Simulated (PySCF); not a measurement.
# C7H10O at 2 levels of theory: results, times and hardware

C7H10O (SMILES OC12C=CC(CC1)C2) has 18 atoms, and is taken here as neutral and with spin multiplicity 1. A run at the B3LYP/def2-SVP level (162 basis functions) took 12 s in PySCF, on 1 thread of an Arm Neoverse V1. Every run below took under a minute.

Neighbour distances: C–O 1.40 Å, C–C 1.33 to 1.55 Å, O–H 0.96 Å, C–H 1.07 to 1.09 Å. NMR calculation, computed with PySCF 2.14.0 (with in-house routines). Settings: pcSseg-1 (186 functions); density fitting; continuum solvent, dichloromethane. ωB97X-D took 40 s on 1 thread of an Arm Neoverse V1. Result: mean C shielding 108.4 ppm, mean H shielding 29.11 ppm, HOMO–LUMO gap 11.01 eV.

The geometry is the same as above. Single point, run with PySCF 2.14.0 (with in-house routines). Settings: def2-SVP (162 functions); density fitting; continuum solvent, dichloromethane. B3LYP took 12 s on 1 thread of an Arm Neoverse V1. Result: energy −347.69617 hartree, HOMO–LUMO gap 6.93 eV, dipole 1.57 D.

Each time is the wall time of a single run on a host shared with other jobs, which makes it rough. The results hold for the settings shown, and need not be converged.
